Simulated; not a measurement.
# What HF and r²SCAN cost for C2H3NOSe

C2H3NOSe (SMILES C=NC=[Se]=O) has 8 atoms, and is taken here as neutral and with spin multiplicity 1. A run at the r²SCAN-D4/def2-SVP level (103 basis functions) finished in 0.62 s, on 2 threads of an AMD EPYC 9R45 (Zen 5). Every run below took under ten seconds.

Neighbour distances: Se–O 1.60 Å, C–Se 1.82 Å, C–N 1.26 to 1.32 Å, C–H 1.08 to 1.09 Å. Single points, run with an electronic-structure code. Hardware for each run: 2 threads of an AMD EPYC 9R45 (Zen 5).
- r²SCAN-D4 (def2-SVP, 103 functions; no search from other starts): 0.62 s; energy −2608.86731 hartree
- HF (STO-3G, 41 functions): 0.14 s; energy −2577.41752 hartree

No cost ratio is given, since the runs differ in settings.

The r²SCAN-D4/def2-SVP run was launched with `dft run input.yaml --threads 2 --pin off --max-ram 4350MiB --events-out events.jsonl --progress --plain --runs-dir runs`.

Each time is the wall time of a single run on a shared host, where other jobs can slow it. The times of the program are those of a development build of December 2026. Unless noted, its times include a search for a lower state from other starts. Results belong to these settings; their convergence is not shown here.
